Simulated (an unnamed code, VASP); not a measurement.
# What PBE and HSE06 cost for BSi16C15

The system is a supercell of composition BSi16C15 with a charge of +1 per cell. A run at the HSE06 level (32 atoms, 1×1×1 shifted k mesh) finished in 38 min in VASP, with 1 MPI rank on an Intel Xeon Platinum 8259CL (Cascade Lake).

Cell: 32 atoms, edges of 7.586 Å, angles of 109.5°, 10.50 Å³ per atom. Single points with forces, computed with the unnamed code. Settings: a 1×1×1 shifted k mesh; spin-polarised; total moment held. Each one ran with one NVIDIA H100 GPU and 2 threads of an AMD EPYC 7R13 (Zen 3).
- LDA (plane waves to 420 eV with PAW (an earlier set)): gap 0.21 eV, largest force 0.041 eV/Å, net moment 2.00 μB
- PBE (plane waves to 550 eV with PAW (an earlier set)): gap 0.30 eV, largest force 0.027 eV/Å, net moment 2.00 μB
- r²SCAN (plane waves to 500 eV with PAW (an earlier set)): gap 0.48 eV, largest force 0.193 eV/Å, net moment 2.00 μB

No ratio to PBE is drawn for r²SCAN, since the runs differ in settings.

The cell is the same as above. Single points with forces, stress and populations, computed with VASP 6.6.1. Settings: plane waves to 520 eV with PAW (B, C, Si); spin-polarised; total moment held.
- PBE (1×1×1 mesh): 1.9 min with 1 MPI rank on an Intel Xeon (Emerald Rapids); largest force 0.433 eV/Å, net moment 2.00 μB
- HSE06 (1×1×1 shifted mesh; PRECFOCK = Fast; also field gradients): 38 min with 1 MPI rank on an Intel Xeon Platinum 8259CL (Cascade Lake); largest force 0.446 eV/Å, net moment 2.00 μB

No cost ratio is given, since the runs differ in hardware and settings. The time of HSE06 includes a first step with PBE, which took 3.9 min.

Each step of the HSE06 run was launched with `mpirun -np 1 vasp_std > vasp.out`.

Each time is the wall time of a single run on a host shared with other jobs, which makes it rough. The unnamed code was a development build of December 2026. Gaps lie between the cell's highest filled and lowest empty level on the k mesh. The 1×1×1 mesh is coarse, and a denser one would cost more. The results hold for the settings shown, and need not be converged.
